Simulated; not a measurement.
# Timings for C3H9O3Sc: BLYP, CCSD(T) and more

C3H9O3Sc (SMILES C[O][Sc]([O]C)[O]C) has 16 atoms, and is taken here as neutral and with spin multiplicity 1. A run at the CCSD(T)/def2-TZVPP level (376 basis functions) needed 22 s, on one NVIDIA H100 GPU and 2 threads of an AMD EPYC 7R13 (Zen 3).

Neighbour distances: Sc–O 1.87 Å, C–O 1.38 Å, C–H 1.10 Å. Single points, computed with an electronic-structure code. Each run used one NVIDIA H100 GPU and 2 threads of an AMD EPYC 7R13 (Zen 3).

| Method | Basis | Energy (hartree) | Correlation energy (hartree) | HOMO–LUMO gap (eV) | Dipole (D) | Wall time | Notes |
| --- | --- | --- | --- | --- | --- | --- | --- |
| BLYP-D4 | def2-TZVPP (376 functions) | −1106.36571 | – | 3.38 | – | 9.0 s |  |
| revPBE-D4 | def2-TZVPP (376 functions) | −1106.23863 | – | 3.55 | – | 27 s |  |
| B97M-V | def2-TZVPP (376 functions) | −1106.15615 | – | 3.99 | – | 11 s |  |
| r²SCAN-D4 | def2-TZVPP (376 functions) | −1106.20534 | – | 4.11 | 0.04 | 11 s | also forces |
| HSE06-D4 | def2-TZVPP (376 functions) | −1105.81941 | – | 5.09 | – | 9.5 s |  |
| LC-ωPBE | def2-TZVPP (376 functions) | −1106.04508 | – | 10.60 | – | 8.5 s |  |
| PBE0-D4 | def2-TZVPP (376 functions) | −1105.84593 | – | 5.86 | – | 6.0 s |  |
| B2PLYP | def2-TZVPP (376 functions) | −1106.00638 | – | – | – | 4.8 s | 11 frozen orbitals |
| MP2 | def2-QZVPP (705 functions) | −1105.21545 | −1.67333 | – | – | 7.0 s | 11 frozen orbitals |
| RPA@PBE | def2-TZVPP (376 functions) | −1105.84676 | −2.45574 | – | – | 9.5 s | 11 frozen orbitals |
| CCSD(T) | def2-TZVPP (376 functions) | −1105.16016 | −1.64821 | – | – | 22 s | 11 frozen orbitals |

No ratio to BLYP-D4/def2-TZVPP is drawn for the higher levels, because of different settings or a GPU on a shared host.

The CCSD(T)/def2-TZVPP run was launched with `dft run in.yaml --threads 2 --pin off --events-out ev --progress --plain --max-ram 32768MiB --backend cuda --devices 0, --max-vram 18GiB`.

Each time is the wall time of a single run on a shared host, where other jobs can slow it. Other jobs may have used the GPU too. The times of the program are those of a development build of December 2026. Unless noted, its times include a search for a lower state from other starts. The results hold for the settings shown, and need not be converged.
